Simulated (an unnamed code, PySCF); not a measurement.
# How long does CCSD(T) take for GaHCl?

GaHCl (SMILES [Cl][GaH]) has 3 atoms, and is taken here as neutral and with spin multiplicity 4, which need not be its ground state. A run at the CCSD(T)/cc-pVTZ level (91 basis functions) finished in 49 s in the unnamed code, on 1 thread of an Arm Neoverse V1. Every run below took under five minutes.

Neighbour distances: Ga–Cl 2.17 Å, Ga–H 1.60 Å. Single points, computed with the unnamed code. Settings: unrestricted. Hardware for each run: 1 thread of an Arm Neoverse V1.

| Method | Basis | Energy (hartree) | Correlation energy (hartree) | Wall time | Notes |
| --- | --- | --- | --- | --- | --- |
| PBE | cc-pVTZ (91 functions) | −2385.04831 | – | 25 s |  |
| revPBE | cc-pVTZ (91 functions) | −2385.30817 | – | 27 s |  |
| r²SCAN | cc-pVTZ (91 functions) | −2385.49138 | – | 52 s |  |
| HF | cc-pVTZ (91 functions) | −2383.23383 | – | 17 s |  |
| B3LYP | cc-pVTZ (91 functions) | −2385.59122 | – | 23 s |  |
| PBE0 | cc-pVTZ (91 functions) | −2385.12227 | – | 22 s |  |
| ωB97X | cc-pVTZ (91 functions) | −2385.54323 | – | 2.1 min |  |
| B2PLYP | STO-3G (28 functions) | −2357.50771 | – | 31 s | 14 frozen orbitals |
| MP2 | cc-pVTZ (91 functions) | −2383.53480 | −0.30097 | 25 s | 14 frozen orbitals |
| RPA@PBE | cc-pVTZ (91 functions) | −2383.75301 | −0.56540 | 54 s | 14 frozen orbitals |
| CCSD(T) | cc-pVTZ (91 functions) | −2383.57843 | −0.34460 | 49 s | 14 frozen orbitals |
| CCSDT | STO-3G (28 functions) | −2356.19084 | −0.03648 | 3.6 s | 14 frozen orbitals |
| CCSDT(Q) | STO-3G (28 functions) | −2356.19085 | −0.03649 | 3.9 s | 14 frozen orbitals |
| full CI | STO-3G (28 functions) | −2356.19083 | – | 3.9 s | 14 frozen orbitals |

No ratio to PBE/cc-pVTZ is drawn for the higher levels, because of different settings or searches for a lower state. MP2/cc-pVTZ gives 87 % of the correlation energy of CCSD(T)/cc-pVTZ.

The geometry is the same as above. Single points, run with PySCF 2.14.0. Settings: STO-3G (28 functions); unrestricted. Each run used 1 thread of an Intel Xeon Platinum 8259CL (Cascade Lake).

| Method | Energy (hartree) | Correlation energy (hartree) | Dipole (D) | Notes |
| --- | --- | --- | --- | --- |
| r²SCAN | −2358.04301 | – | 1.37 |  |
| PBE0 | −2357.64119 | – | 1.78 |  |
| B2PLYP | −2357.50387 | – | – | 14 frozen orbitals |
| MP2 | −2356.17213 | −0.02299 | – | 14 frozen orbitals |
| CISD | −2356.18422 | −0.03508 | – | 14 frozen orbitals |

The CCSD(T)/cc-pVTZ run was launched with `dft run run.yaml --threads 1 --pin off --max-ram 2610MiB --events-out events.jsonl --progress --plain --runs-dir runs`.

Each time is the wall time of a single run on a host shared with other jobs, which makes it rough. The times of the unnamed code are those of a development build of December 2026. Unless noted, its times include a search for a lower state from other starts. Results belong to these settings; their convergence is not shown here.
